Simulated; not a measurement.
Timings for Zr2PdH2: PBE and r²SCAN

The system is a crystal of composition Zr2PdH2. A run at the r²SCAN level (5 atoms, 12×12×12 k mesh) finished in 34 s, on 2 threads of an Arm Neoverse V1.

Cell: 5 atoms, space group I4/mmm, edges of 6.807 Å, angles of 152.9°, 152.9° and 38.7°, 13.07 Å³ per atom. Single points with forces and stress, run with an electronic-structure code. Settings: a 12×12×12 k mesh; no spin polarisation. Each run used 2 threads of an Arm Neoverse V1.

Method  Basis        Gap (eV)  Pressure (GPa)  Largest force (eV/Å)  Wall time  Notes
PBE     PAW, 420 eV  none      −0.7            0.072                 7.9 s
r²SCAN  PAW, 500 eV  none      −2.1            0.005                 34 s       also bands on a path

No cost ratio is given, since the runs differ in settings.

The r²SCAN run was launched with:
    dft run input.yaml --threads 2 --pin off --max-ram 5632MiB --backend cpu --events-out ev --progress --plain --runs-dir out

Times are wall-clock times, each measured once on a shared host, where other jobs can slow it. The program was a development build of December 2026, and later builds may differ in speed. Results belong to these settings; their convergence is not shown here.
